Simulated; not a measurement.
C2H10InNSi: results and run times by method

C2H10InNSi has 15 atoms, and is taken here with a charge of −1 and with spin multiplicity 2. A run at the CAM-B3LYP/def2-TZVPD level (300 basis functions) finished in 48 s, on 4 threads of an Intel Xeon Platinum 8488C (Sapphire Rapids). Every run below took under a minute.

Neighbour distances include: In–Si 2.56 Å, In–N 2.02 Å, In–C 2.15 Å, C–N 1.44 Å. Single point with forces, computed with an electronic-structure code. Settings: def2-TZVPD (300 functions); unrestricted; core potential. CAM-B3LYP took 48 s on 4 threads of an Intel Xeon Platinum 8488C (Sapphire Rapids). Result: energy −616.56052 hartree.

Another geometry was used too. Neighbour distances include: In–Si 2.71 Å, In–N 1.82 Å, In–C 2.24 Å, C–N 1.52 Å. The geometry need not be a minimum. Single point with forces, run with an electronic-structure code. Settings: def2-mTZVP (145 functions); unrestricted; core potential. LC-ωPBE took 19 s on 4 threads of an Intel Xeon Platinum 8488C (Sapphire Rapids). Result: energy −616.30048 hartree.

The CAM-B3LYP/def2-TZVPD run was launched with:
    dft run in.yaml --threads 4 --pin off --events-out ev --progress --plain --max-ram 10444MiB

Times are wall-clock times, each measured once on a host shared with other jobs, which makes it rough. The times of the program are those of a development build of December 2026. Unless noted, its times include a search for a lower state from other starts. Results belong to these settings; their convergence is not shown here.
